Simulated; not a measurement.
# How long does CCSD(T) take for CH4FGe?

CH4FGe (SMILES [CH2-][GeH2][F]) has 7 atoms, and is taken here with a charge of −1 and with spin multiplicity 1. A run at the CCSD(T)/def2-SVPD level (113 basis functions) finished in 9.3 s, on 2 threads of an Arm Neoverse V2. Every run below took under ten seconds.

Neighbour distances: Ge–F 1.88 Å, Ge–C 1.84 Å, Ge–H 1.56 Å, C–H 1.10 Å. Single points, computed with an electronic-structure code. Each run used 2 threads of an Arm Neoverse V2.

| Method | Basis | Energy (hartree) | Correlation energy (hartree) | HOMO–LUMO gap (eV) | Wall time | Notes |
| --- | --- | --- | --- | --- | --- | --- |
| PBE0 | def2-TZVPD (167 functions) | −2217.03026 | – | 4.67 | 2.6 s | also forces |
| MP2 | def2-TZVPPD (199 functions) | −2215.77174 | −0.71744 | – | 2.5 s | 11 frozen orbitals |
| CCSD(T) | def2-SVPD (113 functions) | −2215.27349 | −0.64677 | – | 9.3 s | 11 frozen orbitals |

No ratio to PBE0/def2-TZVPD is drawn for MP2/def2-TZVPPD or CCSD(T)/def2-SVPD, since the runs differ in settings.

Another geometry was used too. Neighbour distances: Ge–F 1.85 Å, Ge–C 1.90 Å, Ge–H 1.58 to 1.65 Å, C–H 1.10 Å. Single point, run with an electronic-structure code. Settings: def2-SVPD (113 functions); no search from other starts. r²SCAN-D4 took 1.4 s on 2 threads of an Arm Neoverse V2. Result: energy −2216.93171 hartree.

The CCSD(T)/def2-SVPD run was launched with `dft run input.yaml --threads 2 --pin off --max-ram 4350MiB --events-out events.jsonl --progress --plain --runs-dir runs`.

Each time is the wall time of a single run on a host shared with other jobs, which makes it rough. The times of the program are those of a development build of December 2026. Unless noted, its times include a search for a lower state from other starts. The results hold for the settings shown, and need not be converged.
